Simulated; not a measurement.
The cost of calculations on In2SiS

The system is a crystal of composition In2SiS. A run at the r²SCAN level (8 atoms, 8×6×6 k mesh) finished in 85 s, on 1 thread of an Intel Xeon Platinum 8488C (Sapphire Rapids). Every run below took under five minutes.

Starting cell: 8 atoms, space group Pmc2_1, edges of 4.447, 7.192 and 6.977 Å, angles of 90°, 27.89 Å³ per atom. Relaxation of cell and atoms, run with an electronic-structure code. Settings: plane waves to 420 eV with PAW; an 8×6×6 k mesh; no spin polarisation. PBE took 2.8 min on 1 thread of an Intel Xeon Platinum 8488C (Sapphire Rapids). Result: relaxed volume 28.05 Å³/atom, gap 0.27 eV.

Another cell: 8 atoms, space group Pmc2_1, edges of 4.433, 7.239 and 6.991 Å, angles of 90°, 28.05 Å³ per atom. Single point with forces and stress, computed with an electronic-structure code. Settings: plane waves to 500 eV with PAW; an 8×6×6 k mesh; no spin polarisation. r²SCAN took 85 s on 1 thread of an Intel Xeon Platinum 8488C (Sapphire Rapids). Result: gap 0.63 eV, pressure −1.6 GPa, largest force 0.029 eV/Å.

The r²SCAN run was launched with:
    dft run input.yaml --threads 1 --pin off --max-ram 2560MiB --backend cpu --events-out ev --progress --plain --runs-dir out

Each time is the wall time of a single run on a host shared with other jobs, which makes it rough. The times of the program are those of a development build of December 2026. Gaps are read on the k mesh, which can miss the band edges. Results belong to these settings; their convergence is not shown here.
